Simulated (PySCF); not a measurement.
How long does PBE0 take for C6H5BClF?

C6H5BClF (SMILES FC1=CB(Cl)C=CC=C1) has 14 atoms, and is taken here as neutral and with spin multiplicity 1. An NMR calculation at the PBE0/pcSseg-1 level (185 basis functions) finished in 23 s in PySCF, on 1 thread of an Arm Neoverse V2. Every run below took under a minute.

Neighbour distances include: B–Cl 1.74 Å, C–F 1.36 Å, C–C 1.35 to 1.42 Å, B–C 1.52 to 1.53 Å. NMR calculations, run with PySCF 2.14.0 (with in-house routines). Settings: density fitting. Hardware for each run: 1 thread of an Arm Neoverse V2.

Method  Basis                      Mean C shielding (ppm)  Mean H shielding (ppm)  HOMO–LUMO gap (eV)  Wall time  Notes
LDA     def2-SVPD (230 functions)  46.8                    23.45                   3.14                30 s
PBE     def2-SVP (155 functions)   51.3                    24.21                   3.18                18 s       also field gradients and a triplet excitation
PBE0    pcSseg-1 (185 functions)   34.7                    23.97                   4.95                23 s       also field gradients and a triplet excitation

No ratio to PBE/def2-SVP is drawn for PBE0/pcSseg-1, since the runs differ in settings.

Times are wall-clock times, each measured once on a shared host, where other jobs can slow it. Results belong to these settings; their convergence is not shown here.
